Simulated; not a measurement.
# How long does CCSD(T) take for C2H7BFN?

C2H7BFN has 12 atoms, and is taken here as neutral and with spin multiplicity 1. A run at the CCSD(T)/def2-TZVPP level (253 basis functions) took 2.3 min, on 4 threads of an Arm Neoverse V2.

Neighbour distances include: C–F 1.36 Å, C–N 1.49 Å, B–N 1.66 Å, B–C 1.56 to 1.58 Å. Single points, computed with an electronic-structure code. Each run used 4 threads of an Arm Neoverse V2.

| Method | Basis | Energy (hartree) | Correlation energy (hartree) | HOMO–LUMO gap (eV) | Dipole (D) | Wall time | Notes |
| --- | --- | --- | --- | --- | --- | --- | --- |
| PBE-D4 | def2-TZVPP (253 functions) | −259.66131 | – | 5.87 | 3.28 | 2.1 s | also forces |
| r²SCAN-D4 | def2-TZVPP (253 functions) | −259.83168 | – | 6.90 | 3.30 | 3.9 s | also forces |
| B3LYP-D4 | def2-TZVPP (253 functions) | −259.99211 | – | 7.60 | 3.28 | 3.5 s | also forces |
| PBE0-D4 | def2-TZVPP (253 functions) | −259.68432 | – | 8.14 | – | 2.2 s |  |
| ωB97X-V | def2-TZVPP (253 functions) | −259.89227 | – | 12.44 | – | 6.0 s |  |
| B2PLYP | def2-TZVPP (253 functions) | −259.76799 | – | – | – | 4.3 s | 5 frozen orbitals |
| MP2 | def2-QZVPP (495 functions) | −259.47437 | −0.98827 | – | – | 20 s | 5 frozen orbitals |
| CCSD(T) | def2-TZVPP (253 functions) | −259.46806 | −0.99368 | – | – | 2.3 min | 5 frozen orbitals |

On like hardware and at like settings, r²SCAN-D4/def2-TZVPP took about 1.9 times as long as PBE-D4/def2-TZVPP, and B3LYP-D4/def2-TZVPP about 1.7 times. No ratio to PBE-D4/def2-TZVPP is drawn for the other higher levels, since the runs differ in settings.

The CCSD(T)/def2-TZVPP run was launched with `dft run in.yaml --threads 4 --pin off --events-out ev --progress --plain --max-ram 10444MiB`.

Times are wall-clock times, each measured once on a shared host, where other jobs can slow it. The times of the program are those of a development build of December 2026. Unless noted, its times include a search for a lower state from other starts. The results hold for the settings shown, and need not be converged.
